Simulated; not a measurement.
# How long does r²SCAN take for CHBN?

CHBN has 4 atoms, and is taken here with a charge of −1 and with spin multiplicity 1. A run at the r²SCAN-D4/def2-SVPD level (68 basis functions) took 0.64 s, on 2 threads of an Arm Neoverse V2. Every run below took under ten seconds.

Neighbour distances: C–N 1.30 Å, B–N 1.31 Å, C–H 1.22 Å. Single points, computed with an electronic-structure code. Hardware for each run: 2 threads of an Arm Neoverse V2.

| Method | Basis | Energy (hartree) | Wall time | Notes |
| --- | --- | --- | --- | --- |
| r²SCAN-D4 | def2-SVPD (68 functions) | −118.03715 | 0.64 s | no search from other starts |
| HF | STO-3G (16 functions) | −115.75022 | 0.06 s |  |

No cost ratio is given, since the runs differ in settings.

The r²SCAN-D4/def2-SVPD run was launched with `dft run input.yaml --threads 2 --pin off --max-ram 4350MiB --events-out events.jsonl --progress --plain --runs-dir runs`.

Times are wall-clock times, each measured once on a host shared with other jobs, which makes it rough. The times of the program are those of a development build of December 2026. Unless noted, its times include a search for a lower state from other starts. The results hold for the settings shown, and need not be converged.
